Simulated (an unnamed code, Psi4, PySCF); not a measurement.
What PBE and CCSDT cost for NaLi

NaLi (SMILES [Li][Na]) has 2 atoms, and is taken here as neutral and with spin multiplicity 1.

Neighbour distances: Na–Li 2.81 Å. The geometry need not be a minimum. Single points, computed with the unnamed code. Hardware for each run: 1 thread of an Arm Neoverse V1.

Method         Basis                       Energy (hartree)  Correlation energy (hartree)  HOMO–LUMO gap (eV)  Wall time  Notes
PBE            cc-pVTZ (64 functions)      −169.65636        –                             1.41                3.3 s
revPBE         cc-pVTZ (64 functions)      −169.75602        –                             1.41                3.3 s
r²SCAN         cc-pVTZ (64 functions)      −169.75400        –                             1.63                6.9 s
HF             cc-pVTZ (64 functions)      −169.29195        –                             4.89                0.55 s
HSE06          cc-pVTZ (64 functions)      −169.66871        –                             1.74                3.9 s
PBE0           cc-pVTZ (64 functions)      −169.67473        –                             2.40                2.7 s
ωB97M-V        cc-pVTZ (64 functions)      −169.76809        –                             4.68                30 s
B2PLYP         cc-pVTZ (64 functions)      −169.66861        –                             –                   5.1 s      1 frozen orbital
MP2            cc-pVTZ (64 functions)      −169.33657        −0.04462                      –                   0.60 s     1 frozen orbital
RPA@PBE        cc-pVTZ (64 functions)      −169.40000        −0.11455                      –                   5.1 s      1 frozen orbital
MRCISD+Q(2,2)  6-31G (22 functions)        −169.30030        –                             –                   0.30 s
CCSD(T)        cc-pVTZ (64 functions)      −169.34922        −0.05728                      –                   1.9 s      1 frozen orbital
CCSD(T)        cc-pVQZ-DK (114 functions)  −169.56831        −0.06610                      –                   3.3 s      1 frozen orbital
CCSDT          STO-3G (14 functions)       −167.28000        −0.07213                      –                   0.50 s     1 frozen orbital
CCSDT(Q)       STO-3G (14 functions)       −167.27982        −0.07194                      –                   0.73 s     1 frozen orbital
CCSDTQ         STO-3G (14 functions)       −167.27984        −0.07196                      –                   7.5 s      1 frozen orbital
full CI        STO-3G (14 functions)       −167.27982        –                             –                   5.7 s      1 frozen orbital

At the same numerical settings on the same kind of machine, r²SCAN/cc-pVTZ took about 2.1 times as long as PBE/cc-pVTZ, ωB97M-V/cc-pVTZ about 9.0 times and B2PLYP/cc-pVTZ about 1.5 times. No ratio to PBE/cc-pVTZ is drawn for some of the others, because of different settings or a very short run. MP2/cc-pVTZ gives 78 % of the correlation energy of CCSD(T)/cc-pVTZ.

The geometry is the same as above. Single points, computed with PySCF 2.14.0.

Method     Basis                   Energy (hartree)  Correlation energy (hartree)  HOMO–LUMO gap (eV)  Dipole (D)  Notes
PBE        cc-pVTZ (64 functions)  −169.65629        –                             1.41                0.18
r²SCAN     cc-pVTZ (64 functions)  −169.75397        –                             1.63                0.24
PBE0       cc-pVTZ (64 functions)  −169.67470        –                             2.40                0.34
B2PLYP     cc-pVTZ (64 functions)  −169.66849        –                             –                   –           1 frozen orbital
MP2        STO-3G (14 functions)   −167.26278        −0.05490                      –                   –           1 frozen orbital
CISD       STO-3G (14 functions)   −167.27449        −0.06661                      –                   –           1 frozen orbital
G₀W₀@BP86  cc-pVTZ (64 functions)  –                 –                             4.40                –
CCSD(T)    cc-pVTZ (64 functions)  −169.34888        −0.05694                      –                   –           1 frozen orbital
CCSDT      cc-pVTZ (64 functions)  −169.34891        −0.05697                      –                   –           1 frozen orbital

The GW gap is that between quasiparticle levels.

The geometry is the same as above. Single points, computed with Psi4 1.11. Settings: cc-pVTZ (64 functions).

Method      Energy (hartree)  Correlation energy (hartree)  HOMO–LUMO gap (eV)  Dipole (D)  Notes
SVWN5       −168.81477        –                             1.40                0.17        also forces
r²SCAN      −169.75398        –                             1.63                0.24        also forces
HF          −169.29195        –                             4.89                0.63        also forces
BHLYP       −169.78542        –                             3.29                0.15        also forces
DSD-PBEP86  −169.51062        –                             –                   –           1 frozen orbital; density fitting for correlation
MP2         −169.33657        −0.04462                      –                   –           1 frozen orbital
MP3         −169.34387        −0.05192                      –                   –           1 frozen orbital
CCSD(T)     −169.34922        −0.05728                      –                   –           1 frozen orbital

MP2 gives 78 % of the correlation energy of CCSD(T).

Neighbour distances at the start: Na–Li 2.94 Å. Geometry optimisations, run with the unnamed code. Settings: def2-TZVPD (52 functions).

Method   Energy (hartree)  Correlation energy (hartree)  Dipole (D)  Wall time  Hardware
ωB97X-V  −169.74548        –                             0.55        13 s       1 thread, Arm Neoverse V1
MP2      −169.49951        −0.21302                      –           3.1 s      1 thread, Arm Neoverse N1
CCSD(T)  −169.52080        −0.23438                      –           9.9 s      1 thread, Arm Neoverse V1

No ratio to ωB97X-V is drawn for MP2 or CCSD(T), because of different hardware or possibly different numbers of steps.

The CCSDT/cc-pVTZ run was launched with:
    OMP_NUM_THREADS=1 python calc.py

Times are wall-clock times, each measured once on a shared host, where other jobs can slow it. The unnamed code was a development build of December 2026, and later builds may differ in speed. Unless noted, its times include a search for a lower state from other starts. Results belong to these settings; their convergence is not shown here.
